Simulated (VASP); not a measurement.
# VBr4 at 2 levels of theory: results, times and hardware

The system is a crystal of composition VBr4. A run at the r²SCAN level (5 atoms, 6×6×6 k mesh) finished in 12 min in VASP, with 1 MPI rank on an Intel Xeon.

Cell: 5 atoms, space group P-43m, edges of 6.220 Å, angles of 90°, 48.12 Å³ per atom. Single points with forces, stress, populations and fields on a grid, run with VASP 6.6.1. Settings: a 6×6×6 k mesh; spin-polarised. Each one ran with 1 MPI rank on an Intel Xeon.

| Method | Basis | Gap (eV) | Pressure (GPa) | Largest force (eV/Å) | Net moment (μB) | Wall time |
| --- | --- | --- | --- | --- | --- | --- |
| PBE | PAW (Br, V_sv), 500 eV | none | 0.0 | 0.017 | 1.00 | 5.0 min |
| r²SCAN | PAW (Br, V_sv), 550 eV | none | −0.5 | 0.099 | 1.00 | 12 min |

No cost ratio is given, since the runs differ in settings. The time of r²SCAN includes a first step with PBE, which took 4.0 min.

Each step of the r²SCAN run was launched with `mpirun -np 1 vasp_std > vasp.out`.

Each time is the wall time of a single run on a host shared with other jobs, which makes it rough. Results belong to these settings; their convergence is not shown here.
